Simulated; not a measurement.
# How long does CCSD(T) take for GaH2SeCl3?

GaH2SeCl3 has 7 atoms, and is taken here as neutral and with spin multiplicity 1. A run at the CCSD(T)/def2-SVP level (128 basis functions) took 41 s, on 2 threads of an Intel Xeon at 2.5 GHz (Skylake/Cascade Lake). Every run below took under a minute.

Neighbour distances: Se–Cl 2.21 Å, Ga–Cl 2.15 to 2.62 Å, Se–H 1.48 Å, Ga–H 1.55 Å. Single points, run with an electronic-structure code. Each one ran with 2 threads of an Intel Xeon at 2.5 GHz (Skylake/Cascade Lake).
- MP2 (def2-TZVPP, 250 functions; 33 frozen orbitals): 25 s; energy −5703.98090 hartree, correlation energy −1.07219 hartree
- CCSD(T) (def2-SVP, 128 functions; 33 frozen orbitals): 41 s; energy −5702.79715 hartree, correlation energy −0.90901 hartree

No ratio is drawn from the two times, since the runs differ in settings.

Another geometry was used too. Neighbour distances: Se–Cl 2.16 Å, Ga–Cl 2.09 to 2.54 Å, Se–H 1.45 Å, Ga–H 1.55 Å. Single point, run with an electronic-structure code. Settings: def2-SVP (128 functions); no search from other starts. r²SCAN-D4 took 4.8 s on 2 threads of an Intel Xeon at 2.5 GHz (Skylake/Cascade Lake). Result: energy −5707.24542 hartree, HOMO–LUMO gap 2.93 eV.

The CCSD(T)/def2-SVP run was launched with `dft run input.yaml --threads 2 --pin off --max-ram 6090MiB --events-out events.jsonl --progress --plain --runs-dir runs`.

Each time is the wall time of a single run on a host shared with other jobs, which makes it rough. The times of the program are those of a development build of December 2026. Unless noted, its times include a search for a lower state from other starts. The results hold for the settings shown, and need not be converged.
